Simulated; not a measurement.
How long does r²SCAN take for LaOsGe3?

The system is a crystal of composition LaOsGe3. A relaxation of cell and atoms at the r²SCAN level (5 atoms, 10×10×10 k mesh) took 29 s, on 8 threads of an Intel Xeon 6975P-C (Granite Rapids).

Starting cell: 5 atoms, space group I4mm, edges of 6.004 Å, angles of 136.4°, 136.4° and 63.4°, 20.35 Å³ per atom. Relaxations of cell and atoms, run with an electronic-structure code. Settings: a 10×10×10 k mesh; no spin polarisation.

Method  Basis        Relaxed volume (Å³/atom)  Gap (eV)  Wall time  Hardware                                        Notes
PBE     PAW, 420 eV  20.50                     none      26 s       8 threads, Arm Neoverse V2                      also fields on a grid
PBEsol  PAW, 420 eV  19.71                     none      32 s       8 threads, Arm Neoverse V2                      also fields on a grid
r²SCAN  PAW, 500 eV  20.17                     none      29 s       8 threads, Intel Xeon 6975P-C (Granite Rapids)

No ratio to PBE is drawn for r²SCAN, since the runs differ in hardware and settings.

The r²SCAN run was launched with:
    dft run input.yaml --threads 8 --pin off --max-ram 14336MiB --backend cpu --events-out ev --progress --plain --runs-dir out

Each time is the wall time of a single run on a host shared with other jobs, which makes it rough. The times of the program are those of a development build of December 2026. Results belong to these settings; their convergence is not shown here.
